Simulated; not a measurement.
# The cost of calculations on C7H10O

C7H10O (SMILES C=C1CC=C(O)C1C) has 18 atoms, and is taken here as neutral and with spin multiplicity 1. A run at the r²SCAN-D4/def2-SVP level (162 basis functions) finished in 4.8 s, on 2 threads of an Arm Neoverse V1.

Neighbour distances: C–O 1.36 Å, C–C 1.32 to 1.53 Å, O–H 0.96 Å, C–H 1.08 to 1.10 Å. Single points, computed with an electronic-structure code. Each run used 2 threads of an Arm Neoverse V1.

| Method | Basis | Energy (hartree) | HOMO–LUMO gap (eV) | Wall time | Notes |
| --- | --- | --- | --- | --- | --- |
| r²SCAN-D4 | def2-SVP (162 functions) | −347.49061 | 4.86 | 4.8 s | no search from other starts |
| HF | STO-3G (50 functions) | −341.45441 | – | 0.38 s |  |

No cost ratio is given, since the runs differ in settings.

The r²SCAN-D4/def2-SVP run was launched with `dft run input.yaml --threads 2 --pin off --max-ram 5220MiB --events-out events.jsonl --progress --plain --runs-dir runs`.

Each time is the wall time of a single run on a shared host, where other jobs can slow it. The times of the program are those of a development build of December 2026. Unless noted, its times include a search for a lower state from other starts. Results belong to these settings; their convergence is not shown here.
